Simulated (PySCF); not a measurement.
The cost of calculations on C7H14Ge

C7H14Ge (SMILES C[CH](C)[GeH]1[CH2]C=C[CH2]1) has 22 atoms, and is taken here as neutral and with spin multiplicity 1. An NMR calculation at the PBE0/pcSseg-1 level (230 basis functions) needed 65 s in PySCF, on 1 thread of an Arm Neoverse V1. Every run below took under five minutes.

Neighbour distances: Ge–C 1.97 Å, C–C 1.34 to 1.53 Å, Ge–H 1.55 Å, C–H 1.10 to 1.11 Å. NMR calculations, computed with PySCF 2.14.0 (with in-house routines). Settings: pcSseg-1 (230 functions); density fitting. Each one ran with 1 thread of an Arm Neoverse V1.

Method   Mean C shielding (ppm)  Mean H shielding (ppm)  HOMO–LUMO gap (eV)  Wall time  Notes
PBE0     132.0                   29.07                   7.52                65 s       continuum solvent, dimethylsulfoxide
ωB97X-D  132.4                   29.29                   11.17               79 s

No ratio is drawn from the two times, since the runs differ in settings.

Each time is the wall time of a single run on a host shared with other jobs, which makes it rough. Results belong to these settings; their convergence is not shown here.
